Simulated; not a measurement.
# C2H4FZn: results and run times by method

C2H4FZn (SMILES FC[CH][ZnH]) has 8 atoms, and is taken here as neutral and with spin multiplicity 2. A run at the r²SCAN-D4/def2-SVP level (93 basis functions) took 2.5 s, on 2 threads of an Arm Neoverse V2.

Neighbour distances include: Zn–C 1.96 Å, C–F 1.41 Å, C–C 1.47 Å, Zn–H 1.49 Å. Single points, computed with an electronic-structure code. Settings: unrestricted. Each run used 2 threads of an Arm Neoverse V2.
- r²SCAN-D4 (def2-SVP, 93 functions; no search from other starts): 2.5 s; energy −1957.27132 hartree
- HF (STO-3G, 37 functions): 3.3 s; energy −1932.50299 hartree

No cost ratio is given, since the runs differ in settings. ⟨S²⟩ of the unrestricted determinant reaches 2.29, against 0.75 for a pure spin state.

The r²SCAN-D4/def2-SVP run was launched with `dft run input.yaml --threads 2 --pin off --max-ram 4350MiB --events-out events.jsonl --progress --plain --runs-dir runs`.

Each time is the wall time of a single run on a host shared with other jobs, which makes it rough. The program was a development build of December 2026, and later builds may differ in speed. Unless noted, its times include a search for a lower state from other starts. The results hold for the settings shown, and need not be converged.
